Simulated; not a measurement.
# V2CrFe at 2 levels of theory: results, times and hardware

The system is a crystal of composition V2CrFe. A relaxation of cell and atoms at the r²SCAN level (4 atoms, 14×14×14 k mesh) needed 1.7 min, on 1 thread of an Arm Neoverse V1. Every run below took under five minutes.

Starting cell: 4 atoms, space group Fm-3m, edges of 4.078 Å, angles of 60°, 11.99 Å³ per atom. Relaxations of cell and atoms, run with an electronic-structure code. Settings: a 14×14×14 k mesh; no spin polarisation. Hardware for each run: 1 thread of an Arm Neoverse V1.

| Method | Basis | Relaxed volume (Å³/atom) | Gap (eV) | Wall time |
| --- | --- | --- | --- | --- |
| PBE | PAW, 420 eV | 11.98 | none | 32 s |
| r²SCAN | PAW, 500 eV | 11.75 | none | 1.7 min |

No ratio is drawn from the two times, since the runs differ in settings.

The r²SCAN run was launched with `dft run input.yaml --threads 1 --pin off --max-ram 2560MiB --backend cpu --events-out ev --progress --plain --runs-dir out`.

Times are wall-clock times, each measured once on a host shared with other jobs, which makes it rough. The program was a development build of December 2026, and later builds may differ in speed. The results hold for the settings shown, and need not be converged.
